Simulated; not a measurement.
# C5N2O5W at 2 levels of theory: results, times and hardware

C5N2O5W has 13 atoms, and is taken here as neutral and with spin multiplicity 3, which need not be its ground state. A run at the r²SCAN0/def2-mTZVPP level (299 basis functions) finished in 4.2 min, on 4 threads of an Arm Neoverse V2. Every run below took under five minutes.

Neighbour distances: W–N 2.13 Å, W–C 2.03 to 2.07 Å, N–N 1.13 Å, C–O 1.16 Å. Single point with forces, run with an electronic-structure code. Settings: def2-mTZVPP (299 functions); unrestricted; no search from other starts; core potential. r²SCAN0 took 4.2 min on 4 threads of an Arm Neoverse V2. Result: energy −743.03910 hartree, dipole 1.09 D.

The starting geometry is the same as above. Geometry optimisation, computed with an electronic-structure code. Settings: def2-SVP (200 functions); unrestricted; no search from other starts; core potential. PBE-D4 took 97 s on 4 threads of an Arm Neoverse V2. Result: energy −742.18396 hartree, dipole 0.18 D.

The r²SCAN0/def2-mTZVPP run was launched with `dft run in.yaml --threads 4 --pin off --events-out ev --progress --plain --max-ram 6963MiB`.

Times are wall-clock times, each measured once on a shared host, where other jobs can slow it. The program was a development build of December 2026, and later builds may differ in speed. Results belong to these settings; their convergence is not shown here.
